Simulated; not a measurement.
# What r²SCAN and PBE0 cost for CH8BNO3

CH8BNO3 (SMILES C[NH2+][B-](O)(O)O) has 14 atoms, and is taken here as neutral and with spin multiplicity 3, which need not be its ground state. A run at the PBE0/def2-SVPD level (193 basis functions) took 52 s, on 2 threads of an Arm Neoverse V1. Every run below took under a minute.

Neighbour distances include: C–N 1.46 Å, B–O 1.42 to 1.44 Å, B–N 1.72 Å, O–H 0.96 Å. Single point, run with an electronic-structure code. Settings: def2-SVPD (193 functions); unrestricted. PBE0 took 52 s on 2 threads of an Arm Neoverse V1. Result: energy −347.49776 hartree.

Another geometry was used too. Neighbour distances include: C–N 1.45 Å, B–O 1.40 to 1.44 Å, B–N 1.87 Å, O–H 0.96 Å. Single point, run with an electronic-structure code. Settings: def2-SVP (124 functions); unrestricted; no search from other starts. r²SCAN-D4 took 6.0 s on 2 threads of an Arm Neoverse V1. Result: energy −347.64502 hartree.

The PBE0/def2-SVPD run was launched with `dft run input.yaml --threads 2 --pin off --max-ram 5220MiB --events-out events.jsonl --progress --plain --runs-dir runs`.

Times are wall-clock times, each measured once on a shared host, where other jobs can slow it. The program was a development build of December 2026, and later builds may differ in speed. Unless noted, its times include a search for a lower state from other starts. The results hold for the settings shown, and need not be converged.
